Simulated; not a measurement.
# ZrNH4OCl3 at 2 levels of theory: results, times and hardware

ZrNH4OCl3 has 10 atoms, and is taken here as neutral and with spin multiplicity 1. A geometry optimisation at the PBE0-D4/def2-SVP level (133 basis functions) finished in 63 s, on 4 threads of an Intel Xeon at 2.5 GHz (Skylake/Cascade Lake). Every run below took under five minutes.

Neighbour distances at the start: Zr–Cl 2.35 to 2.48 Å, Zr–O 1.87 Å, O–H 0.96 Å, N–H 1.02 to 1.03 Å. No bond of normal length joins ZrHOCl3 and NH3, which come within 2.57 Å. Geometry optimisation, computed with an electronic-structure code. Settings: def2-SVP (133 functions); core potential. PBE0-D4 took 63 s on 4 threads of an Intel Xeon at 2.5 GHz (Skylake/Cascade Lake). Result: energy −1559.25377 hartree, dipole 2.30 D.

Neighbour distances at the start: Zr–Cl 2.35 to 2.36 Å, Zr–O 2.02 Å, O–H 0.98 Å, N–H 1.03 to 1.04 Å. No bond of normal length joins ZrHOCl3 and NH3, which come within 2.21 Å. Geometry optimisation, computed with an electronic-structure code. Settings: def2-SVP (133 functions); core potential. PBE-D4 took 49 s on 4 threads of an Arm Neoverse V1. Result: energy −1559.15793 hartree, dipole 5.71 D.

The PBE0-D4 run was launched with `dft run input.yaml --threads 4 --pin off --max-ram 5120MiB --backend cpu --events-out ev --progress --plain --runs-dir out`.

Each time is the wall time of a single run on a host shared with other jobs, which makes it rough. The times of the program are those of a development build of December 2026. Unless noted, its times include a search for a lower state from other starts. Results belong to these settings; their convergence is not shown here.
